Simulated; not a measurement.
# Al11Si5C5N11: results and run times by method

The system is a periodic cell of composition Al11Si5C5N11. A run at the HSE06 level (96 atoms, 1×1×1 k mesh) took 3.6 min, on 7 threads of an Arm Neoverse V2. Every run below took under five minutes.

Cell: 96 atoms, space group P1, edges of 9.345, 10.792 and 10.009 Å, angles of 90°, 10.51 Å³ per atom. Single point with forces, populations and analysis of states, run with an electronic-structure code. Settings: plane waves to 420 eV with PAW; a 1×1×1 k mesh; no spin polarisation. HSE06 took 3.6 min on 7 threads of an Arm Neoverse V2. Result: gap 3.94 eV, largest force 0.284 eV/Å.

Starting cell: 96 atoms, space group P1, edges of 9.306, 10.746 and 10.007 Å, angles of 90°, 10.42 Å³ per atom. Relaxation of the atoms and part of the cell, run with an electronic-structure code. Further output: populations. Settings: plane waves to 420 eV with PAW; a 1×1×1 shifted k mesh; no spin polarisation; symmetry off. PBEsol took 89 s on 7 threads of an Arm Neoverse V2. Result: relaxed volume 10.51 Å³/atom, gap 2.91 eV.

Each time is the wall time of a single run on a host shared with other jobs, which makes it rough. The times of the program are those of a development build of December 2026. Gaps are read on the k mesh, which can miss the band edges. The results hold for the settings shown, and need not be converged.
